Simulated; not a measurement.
# How long does r²SCAN take for CH6AlClGe?

CH6AlClGe has 10 atoms, and is taken here as neutral and with spin multiplicity 1. A run at the r²SCAN-D4/def2-SVP level (112 basis functions) needed 1.6 s, on 2 threads of an Intel Xeon 6975P-C (Granite Rapids). Every run below took under ten seconds.

Neighbour distances include: Ge–Cl 2.33 Å, Ge–C 2.02 Å, Al–Cl 2.18 Å, Al–H 1.55 to 1.67 Å. Single points, run with an electronic-structure code. Each one ran with 2 threads of an Intel Xeon 6975P-C (Granite Rapids).

| Method | Basis | Energy (hartree) | HOMO–LUMO gap (eV) | Wall time | Notes |
| --- | --- | --- | --- | --- | --- |
| r²SCAN-D4 | def2-SVP (112 functions) | −2820.76900 | 3.48 | 1.6 s | no search from other starts |
| HF | STO-3G (47 functions) | −2786.26617 | – | 0.28 s |  |

No cost ratio is given, since the runs differ in settings.

The r²SCAN-D4/def2-SVP run was launched with `dft run input.yaml --threads 2 --pin off --max-ram 4350MiB --events-out events.jsonl --progress --plain --runs-dir runs`.

Times are wall-clock times, each measured once on a host shared with other jobs, which makes it rough. The program was a development build of December 2026, and later builds may differ in speed. Unless noted, its times include a search for a lower state from other starts. Results belong to these settings; their convergence is not shown here.
